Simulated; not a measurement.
# What PBE and CCSD(T) cost for C4H13GaN2S

C4H13GaN2S has 21 atoms, and is taken here as neutral and with spin multiplicity 1. A run at the CCSD(T)/def2-TZVPP level took 54 s, on one NVIDIA H100 GPU and 4 threads of an AMD EPYC 7R13 (Zen 3).

Neighbour distances include: Ga–S 2.21 Å, Ga–N 1.82 Å, C–N 1.44 Å, S–H 1.35 Å. Single points, run with an electronic-structure code. Settings: def2-TZVPP. Each one ran with one NVIDIA H100 GPU and 4 threads of an AMD EPYC 7R13 (Zen 3).

| Method | Energy (hartree) | Dipole (D) | Wall time | Notes |
| --- | --- | --- | --- | --- |
| LDA | −2586.16279 | 1.74 | 3.0 s | also forces |
| PBE-D4 | −2592.16034 | 1.67 | 2.6 s | also forces |
| B97M-V | −2592.47782 | 1.57 | 4.0 s | also forces |
| r²SCAN-D4 | −2592.77122 | 1.72 | 3.2 s | also forces |
| B3LYP-D4 | −2593.07450 | 1.66 | 3.3 s | also forces |
| PBE0-D4 | −2592.26530 | 1.69 | 4.8 s | also forces |
| ωB97M-V | −2592.70040 | 1.64 | 4.5 s | also forces |
| B2PLYP | −2592.23223 | – | 4.0 s |  |
| MP2 | −2590.41407 | – | 2.8 s |  |
| CCSD(T) | −2590.54813 | – | 54 s |  |

No ratio to PBE-D4 is drawn for the higher levels, because of different settings or a GPU on a shared host.

Times are wall-clock times, each measured once on a host shared with other jobs, which makes it rough. Other jobs may have used the GPU too. The program was a development build of December 2026, and later builds may differ in speed. Unless noted, its times include a search for a lower state from other starts. Results belong to these settings; their convergence is not shown here.
